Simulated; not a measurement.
# CH5FGe at 2 levels of theory: results, times and hardware

CH5FGe (SMILES F[CH2][GeH3]) has 8 atoms, and is taken here as neutral and with spin multiplicity 3, which need not be its ground state. A run at the r²SCANh-D3(BJ)-ATM/def2-TZVP level (140 basis functions) took 28 s, on 2 threads of an Arm Neoverse V1. Every run below took under a minute.

Neighbour distances: Ge–C 1.97 Å, C–F 1.39 Å, Ge–H 1.54 Å, C–H 1.09 Å. Single point with forces, run with an electronic-structure code. Settings: def2-TZVP (140 functions); unrestricted. r²SCANh-D3(BJ)-ATM took 28 s on 2 threads of an Arm Neoverse V1. Result: energy −2217.63562 hartree, dipole 1.95 D.

Another geometry was used too. Neighbour distances: Ge–C 1.98 Å, C–F 1.38 Å, Ge–H 1.49 Å, C–H 1.09 Å. Single point, computed with an electronic-structure code. Settings: def2-SVP (85 functions); unrestricted; no search from other starts. r²SCAN-D4 took 3.3 s on 1 thread of an Intel Xeon Platinum 8488C (Sapphire Rapids). Result: energy −2217.21447 hartree.

The r²SCANh-D3(BJ)-ATM/def2-TZVP run was launched with `dft run in.yaml --threads 2 --pin off --events-out ev --progress --plain --max-ram 4352MiB`.

Times are wall-clock times, each measured once on a shared host, where other jobs can slow it. The times of the program are those of a development build of December 2026. Unless noted, its times include a search for a lower state from other starts. Results belong to these settings; their convergence is not shown here.
